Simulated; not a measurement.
# GaSb2 at 11 levels of theory: results, times and hardware

GaSb2 has 3 atoms, and is taken here as neutral and with spin multiplicity 4, which need not be its ground state. A run at the CCSD(T)/def2-SVP level (84 basis functions) took 6.0 s, on 4 threads of an Arm Neoverse V2, building on an earlier run.

Neighbour distances: Sb–Sb 2.80 Å, Ga–Sb 2.67 Å. Single points, run with an electronic-structure code. Settings: unrestricted; no search from other starts. Each one ran with 4 threads of an Arm Neoverse V2.

| Method | Basis | Energy (hartree) | Correlation energy (hartree) | Wall time | Notes |
| --- | --- | --- | --- | --- | --- |
| PBE-D4 | def2-TZVP (148 functions) | −2405.08950 | – | 2.2 s | core potential; started from an earlier run |
| revPBE-D4 | def2-TZVP (148 functions) | −2405.34385 | – | 2.3 s | core potential; started from an earlier run |
| B97M-V | def2-TZVP (148 functions) | −2404.98759 | – | 9.5 s | core potential; started from an earlier run |
| r²SCAN-D4 | def2-TZVP (148 functions) | −2405.55642 | – | 5.5 s | core potential; started from an earlier run |
| HF | STO-3G (72 functions) | −14403.78555 | – | 7.5 s |  |
| B3LYP-D4 | def2-TZVP (148 functions) | −2405.59339 | – | 4.0 s | core potential; started from an earlier run |
| PBE0-D4 | def2-TZVP (148 functions) | −2405.14297 | – | 4.3 s | core potential; started from an earlier run |
| ωB97M-V | def2-TZVP (148 functions) | −2405.19259 | – | 17 s | core potential; started from an earlier run |
| MP2 | def2-TZVP (148 functions) | −2402.65251 | −0.84903 | 3.4 s | 17 frozen orbitals; core potential; started from an earlier run |
| RPA@PBE | def2-TZVP (148 functions) | −2402.92255 | −1.17535 | 4.6 s | 17 frozen orbitals; core potential; started from an earlier run |
| CCSD(T) | def2-SVP (84 functions) | −2401.95440 | −0.41584 | 6.0 s | 17 frozen orbitals; core potential; started from an earlier run |

No ratio to PBE-D4/def2-TZVP is drawn for the higher levels, because of different settings or a start from an earlier run. ⟨S²⟩ of the unrestricted determinant reaches 4.24, against 3.75 for a pure spin state.

The CCSD(T)/def2-SVP run was launched with `dft run in.yaml --threads 4 --pin off --events-out ev --progress --plain --max-ram 3916MiB`.

Times are wall-clock times, each measured once on a shared host, where other jobs can slow it. The program was a development build of December 2026, and later builds may differ in speed. Results belong to these settings; their convergence is not shown here.
